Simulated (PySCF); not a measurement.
# C2H4N3 at 2 levels of theory: results, times and hardware

C2H4N3 (SMILES N#CC#N.[NH4+]) has 9 atoms, and is taken here with a charge of +1 and with spin multiplicity 1. An NMR calculation at the PBE0/pcSseg-2 level (236 basis functions) needed 27 s in PySCF, on 1 thread of an Arm Neoverse V1. Every run below took under a minute.

Neighbour distances: C–N 1.15 to 1.16 Å, C–C 1.38 Å, N–H 1.02 to 1.06 Å. No bond of normal length joins C2N2 and NH4, which come within 1.75 Å. TDDFT calculation with polarisability, computed with PySCF 2.14.0 (with in-house routines). Settings: def2-SVPD (132 functions); density fitting. CAM-B3LYP (6 singlets and 2 triplets) took 13 s on 1 thread of an Arm Neoverse V1. Result: lowest singlet excitation 5.67 eV, HOMO–LUMO gap 10.46 eV.

The geometry is the same as above. NMR calculation with field gradients, run with PySCF 2.14.0 (with in-house routines). Settings: pcSseg-2 (236 functions); density fitting. PBE0 took 27 s on 1 thread of an Arm Neoverse V1. Result: mean C shielding 81.4 ppm, mean H shielding 25.83 ppm, HOMO–LUMO gap 7.91 eV.

Each time is the wall time of a single run on a shared host, where other jobs can slow it. Results belong to these settings; their convergence is not shown here.
